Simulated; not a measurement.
# Timings for InGaN2H5: r²SCAN, CCSD(T) and more

InGaN2H5 has 9 atoms, and is taken here with a charge of +1 and with spin multiplicity 1. A run at the CCSD(T)/def2-SVP level (111 basis functions) finished in 14 s, on 2 threads of an Intel Xeon Platinum 8259CL (Cascade Lake). Every run below took under a minute.

Neighbour distances: Ga–N 1.88 Å, Ga–H 1.54 Å, N–H 1.02 Å. No bond of normal length joins GaN2H5 and In, which come within 2.67 Å. Single points, run with an electronic-structure code. Settings: core potential. Hardware for each run: 2 threads of an Intel Xeon Platinum 8259CL (Cascade Lake).

| Method | Basis | Energy (hartree) | Correlation energy (hartree) | HOMO–LUMO gap (eV) | Wall time | Notes |
| --- | --- | --- | --- | --- | --- | --- |
| PBE0 | def2-TZVPD (229 functions) | −2227.02692 | – | 5.48 | 11 s | also forces |
| MP2 | def2-TZVPP (230 functions) | −2225.12786 | −0.92798 | – | 9.3 s | 15 frozen orbitals |
| CCSD(T) | def2-SVP (111 functions) | −2224.48694 | −0.67153 | – | 14 s | 15 frozen orbitals |

No ratio to PBE0/def2-TZVPD is drawn for MP2/def2-TZVPP or CCSD(T)/def2-SVP, since the runs differ in settings.

Another geometry was used too. Neighbour distances: Ga–N 1.92 Å, Ga–H 1.54 Å, N–H 1.02 Å. No bond of normal length joins GaN2H5 and In, which come within 2.74 Å. Single point, run with an electronic-structure code. Settings: def2-SVP (111 functions); no search from other starts; core potential. r²SCAN-D4 took 2.1 s on 2 threads of an Intel Xeon Platinum 8259CL (Cascade Lake). Result: energy −2227.01853 hartree, HOMO–LUMO gap 3.97 eV.

The CCSD(T)/def2-SVP run was launched with `dft run input.yaml --threads 2 --pin off --max-ram 4350MiB --events-out events.jsonl --progress --plain --runs-dir runs`.

Each time is the wall time of a single run on a shared host, where other jobs can slow it. The times of the program are those of a development build of December 2026. Unless noted, its times include a search for a lower state from other starts. Results belong to these settings; their convergence is not shown here.
